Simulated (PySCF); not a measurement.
# How long does CAM-B3LYP take for C4H7NOSi?

C4H7NOSi (SMILES N#CCC(=O)C[SiH3]) has 14 atoms, and is taken here as neutral and with spin multiplicity 1. A run at the CAM-B3LYP/def2-TZVP level (265 basis functions) needed 60 s in PySCF, on 1 thread of an Intel Xeon at 2.5 GHz.

Neighbour distances include: Si–C 1.90 Å, C–O 1.20 Å, C–N 1.16 Å, C–C 1.45 to 1.54 Å. NMR calculation, computed with PySCF 2.14.0 (with in-house routines). Settings: pcSseg-1 (161 functions); density fitting; continuum solvent, chloroform. WP04 took 45 s on 1 thread of an Intel Xeon at 2.5 GHz. Result: mean C shielding 73.6 ppm, mean H shielding 28.45 ppm, HOMO–LUMO gap 5.82 eV.

The geometry is the same as above. Single point, computed with PySCF 2.14.0 (with in-house routines). Settings: def2-TZVP (265 functions); density fitting; continuum solvent, chloroform. CAM-B3LYP took 60 s on 1 thread of an Intel Xeon at 2.5 GHz. Result: energy −576.08143 hartree, HOMO–LUMO gap 9.63 eV, dipole 1.76 D.

Times are wall-clock times, each measured once on a shared host, where other jobs can slow it. The results hold for the settings shown, and need not be converged.
